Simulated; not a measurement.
# C4H11BSi: results and run times by method

C4H11BSi (SMILES BC[SiH2]CC=C) has 17 atoms, and is taken here as neutral and with spin multiplicity 1. A run at the CCSD(T)/def2-SVP level (143 basis functions) finished in 12 s, on 2 threads of an Intel Xeon 6975P-C (Granite Rapids). Every run below took under a minute.

Neighbour distances include: Si–C 1.91 Å, C–C 1.34 to 1.50 Å, B–C 1.55 Å, Si–H 1.49 to 1.50 Å. Single points, computed with an electronic-structure code. Each run used 2 threads of an Intel Xeon 6975P-C (Granite Rapids).
- MP2 (def2-TZVPP, 351 functions; 10 frozen orbitals): 9.0 s; energy −472.44813 hartree, correlation energy −0.90388 hartree
- CCSD(T) (def2-SVP, 143 functions; 10 frozen orbitals): 12 s; energy −472.09109 hartree, correlation energy −0.84835 hartree

No cost ratio is given, since the runs differ in settings.

Another geometry was used too. Neighbour distances include: Si–C 1.92 Å, C–C 1.32 to 1.49 Å, B–C 1.54 Å, Si–H 1.47 Å. Single point, run with an electronic-structure code. Settings: def2-SVP (143 functions); no search from other starts. r²SCAN-D4 took 1.4 s on 4 threads of an Arm Neoverse V2. Result: energy −472.97570 hartree.

The CCSD(T)/def2-SVP run was launched with `dft run input.yaml --threads 2 --pin off --max-ram 5220MiB --events-out events.jsonl --progress --plain --runs-dir runs`.

Times are wall-clock times, each measured once on a shared host, where other jobs can slow it. The program was a development build of December 2026, and later builds may differ in speed. Unless noted, its times include a search for a lower state from other starts. Results belong to these settings; their convergence is not shown here.
